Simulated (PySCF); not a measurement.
Timings for C2H2ClN3: ωB97X and PBE0

C2H2ClN3 (SMILES Clc1ncn[nH]1) has 8 atoms, and is taken here as neutral and with spin multiplicity 1. An NMR calculation at the PBE0/pcSseg-1 level (119 basis functions) took 6.5 s in PySCF, on 1 thread of an Intel Xeon Platinum 8375C (Ice Lake). Every run below took under a minute.

Neighbour distances include: C–Cl 1.71 Å, N–N 1.35 Å, C–N 1.31 to 1.36 Å, N–H 1.01 Å. NMR calculation, run with PySCF 2.14.0 (with in-house routines). Settings: pcSseg-1 (119 functions); density fitting. PBE0 took 6.5 s on 1 thread of an Intel Xeon Platinum 8375C (Ice Lake). Result: mean C shielding 30.2 ppm, mean H shielding 22.66 ppm, HOMO–LUMO gap 7.60 eV.

Another geometry was used too. Neighbour distances include: C–Cl 1.70 Å, N–N 1.34 Å, C–N 1.31 to 1.36 Å, N–H 1.01 Å. Single point, computed with PySCF 2.14.0 (with in-house routines). Settings: ma-def2-TZVP (228 functions); density fitting; continuum solvent, tetrahydrofuran. ωB97X-D3(BJ) took 10 s on 1 thread of an Arm Neoverse V1. Result: energy −702.05015 hartree, HOMO–LUMO gap 11.29 eV, dipole 2.86 D.

Times are wall-clock times, each measured once on a host shared with other jobs, which makes it rough. The results hold for the settings shown, and need not be converged.
